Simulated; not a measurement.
# The cost of calculations on Sr2RuN3

The system is a periodic cell of composition Sr2RuN3. A run at the r²SCAN level (24 atoms, 7×7×3 k mesh) took 23 min, on 2 threads of an Arm Neoverse V1.

Cell: 24 atoms, space group C2/c, edges of 6.280, 6.280 and 12.546 Å, angles of 91.9°, 91.9° and 127.5°, 16.32 Å³ per atom. Single points with forces, stress, populations and field gradients, computed with an electronic-structure code. Settings: a 7×7×3 k mesh; spin-polarised. Each one ran with 2 threads of an Arm Neoverse V1.
- PBE (plane waves to 420 eV with PAW): 8.8 min; no gap, pressure −1.6 GPa, largest force 0.419 eV/Å, net moment 0.00 μB
- r²SCAN (plane waves to 500 eV with PAW): 23 min; no gap, pressure −3.6 GPa, largest force 0.693 eV/Å, net moment 1.27 μB

No cost ratio is given, since the runs differ in settings.

The r²SCAN run was launched with `dft run input.yaml --threads 2 --pin off --max-ram 5120MiB --backend cpu --events-out ev --progress --plain --runs-dir out`.

Times are wall-clock times, each measured once on a host shared with other jobs, which makes it rough. The program was a development build of December 2026, and later builds may differ in speed. With spin, its times can include a search for a lower state. Some runs may not have reached the lowest state. The results hold for the settings shown, and need not be converged.
